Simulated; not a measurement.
# The cost of calculations on Rb3

Rb3 has 3 atoms, and is taken here with a charge of +1 and with spin multiplicity 5, which need not be its ground state. A run at the CCSD(T)/def2-TZVPP level (120 basis functions) needed 19 s, on 4 threads of an Arm Neoverse V2, building on an earlier run. Every run below took under a minute.

No bond of normal length joins Rb, Rb and Rb, which come within 9.09 Å. Single points, computed with an electronic-structure code. Settings: unrestricted; no search from other starts; core potential; started from an earlier run. Each one ran with 4 threads of an Arm Neoverse V2.

| Method | Basis | Energy (hartree) | Correlation energy (hartree) | Wall time | Notes |
| --- | --- | --- | --- | --- | --- |
| PBE | def2-TZVP (99 functions) | −71.58156 | – | 4.9 s |  |
| r²SCAN | def2-TZVP (99 functions) | −71.60246 | – | 21 s |  |
| HF | def2-TZVP (99 functions) | −70.67379 | – | 1.0 s |  |
| B3LYP | def2-TZVP (99 functions) | −71.59897 | – | 6.5 s |  |
| HSE06 | def2-TZVP (99 functions) | −71.54234 | – | 6.0 s |  |
| ωB97M-V | def2-TZVP (99 functions) | −71.31363 | – | 47 s |  |
| B2PLYP | def2-TZVP (99 functions) | −71.27360 | – | 7.0 s | no frozen orbitals |
| MP2 | def2-TZVP (99 functions) | −70.85504 | −0.18123 | 0.85 s | no frozen orbitals |
| CCSD(T) | def2-TZVPP (120 functions) | −70.97543 | −0.29962 | 19 s | no frozen orbitals |

No ratio to PBE/def2-TZVP is drawn for the higher levels, because of different settings or a start from an earlier run. The T1 diagnostic reaches 0.083, so coupled cluster is less dependable here than usual.

The CCSD(T)/def2-TZVPP run was launched with `dft run in.yaml --threads 4 --pin off --events-out ev --progress --plain --max-ram 3916MiB`.

Times are wall-clock times, each measured once on a shared host, where other jobs can slow it. The program was a development build of December 2026, and later builds may differ in speed. Results belong to these settings; their convergence is not shown here.
